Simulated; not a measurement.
# The cost of calculations on CH3Br3NNb

CH3Br3NNb has 9 atoms, and is taken here with a charge of −1 and with spin multiplicity 2. A run at the PBE-QIDH/def2-TZVPD level (312 basis functions) took 3.7 min, on 4 threads of an Arm Neoverse V1, building on an earlier run. Every run below took under five minutes.

Neighbour distances: Nb–Br 2.45 Å, Nb–N 1.74 Å, C–N 1.42 Å, C–H 1.10 Å. Single points, computed with an electronic-structure code. Settings: def2-TZVPD (312 functions); unrestricted; no search from other starts; core potential. Each one ran with 4 threads of an Arm Neoverse V1.

| Method | Energy (hartree) | Wall time | Notes |
| --- | --- | --- | --- |
| PBE-D4 | −7873.20366 | 32 s | started from an earlier run |
| PBE0-D4 | −7873.43992 | 2.1 min |  |
| PBE-QIDH | −7872.41586 | 3.7 min | 29 frozen orbitals; started from an earlier run |

No ratio to PBE-D4 is drawn for PBE0-D4 or PBE-QIDH, because of different settings or a start from an earlier run. The highest filled level lies above zero in at least one run, where the extra charge is then held only by the finite basis.

The PBE-QIDH run was launched with `dft run in.yaml --threads 4 --pin off --events-out ev --progress --plain --max-ram 4787MiB`.

Times are wall-clock times, each measured once on a host shared with other jobs, which makes it rough. The times of the program are those of a development build of December 2026. Results belong to these settings; their convergence is not shown here.
